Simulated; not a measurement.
How long does CCSD(T) take for SiNO?

SiNO has 3 atoms, and is taken here as neutral and with spin multiplicity 6, which need not be its ground state. A run at the CCSD(T)/def2-QZVPP level (184 basis functions) finished in 25 s, on 4 threads of an Arm Neoverse V1. Every run below took under a minute.

Neighbour distances: Si–O 1.71 Å, N–O 1.29 Å. Single points, computed with an electronic-structure code.

Method          Basis                       Energy (hartree)  Correlation energy (hartree)  Dipole (D)  Wall time  Hardware                                            Notes
PBE             cc-pVDZ (46 functions)      −418.88381        –                             –           1.1 s      1 thread, Arm Neoverse V1                           unrestricted
revPBE          cc-pVDZ (46 functions)      −419.07692        –                             –           1.1 s      1 thread, Arm Neoverse V1                           unrestricted
r²SCAN          cc-pVDZ (46 functions)      −419.09119        –                             2.47        3.0 s      1 thread, Arm Neoverse V1                           unrestricted; also forces
HF              cc-pVDZ (46 functions)      −418.04921        –                             –           0.33 s     1 thread, Arm Neoverse V1                           unrestricted
B3LYP           cc-pVDZ (46 functions)      −419.17715        –                             –           1.3 s      1 thread, Arm Neoverse V1                           unrestricted
ωB97M-V         cc-pVDZ (46 functions)      −419.10250        –                             2.49        6.5 s      1 thread, Arm Neoverse V1                           unrestricted; also forces
ωB97X-V         cc-pVDZ (46 functions)      −419.06367        –                             –           5.5 s      1 thread, Arm Neoverse V1                           unrestricted
B2PLYP          cc-pVDZ (46 functions)      −418.93030        –                             –           1.9 s      1 thread, Arm Neoverse V1                           7 frozen orbitals; unrestricted
RPA@PBE         cc-pVDZ (46 functions)      −418.54657        −0.53720                      –           1.6 s      1 thread, Arm Neoverse V1                           7 frozen orbitals; unrestricted
SC-NEVPT2(9,8)  cc-pVDZ (46 functions)      −418.35426        –                             –           2.3 s      1 thread, Arm Neoverse V1                           frozen core; restricted open-shell
CCSD(T)         cc-pVDZ (46 functions)      −418.39504        −0.34582                      –           5.0 s      1 thread, Arm Neoverse V1                           7 frozen orbitals; unrestricted; also forces
CCSD(T)         def2-TZVPP (104 functions)  −418.54592        −0.43997                      –           19 s       1 × NVIDIA H100 + 2 threads, AMD EPYC 7R13 (Zen 3)  7 frozen orbitals; unrestricted
CCSD(T)         def2-QZVPP (184 functions)  −418.59276        −0.47221                      –           25 s       4 threads, Arm Neoverse V1                          7 frozen orbitals; unrestricted
CCSDT(Q)        cc-pVDZ (46 functions)      −418.39690        −0.34768                      –           43 s       1 thread, Arm Neoverse V1                           7 frozen orbitals; unrestricted

No ratio to PBE/cc-pVDZ is drawn for the higher levels, because of different hardware or settings or searches for a lower state. CCSDT(Q)/cc-pVDZ lies 1.86 millihartree below CCSD(T)/cc-pVDZ. A busy host probably lengthened the run of CCSD(T)/def2-TZVPP.

The CCSD(T)/def2-QZVPP run was launched with:
    dft run in.yaml --threads 4 --pin off --events-out ev --progress --plain --max-ram 9574MiB

Each time is the wall time of a single run on a host shared with other jobs, which makes it rough. Other jobs may have used the GPU too. The program was a development build of December 2026, and later builds may differ in speed. Unless noted, its times include a search for a lower state from other starts. The results hold for the settings shown, and need not be converged.
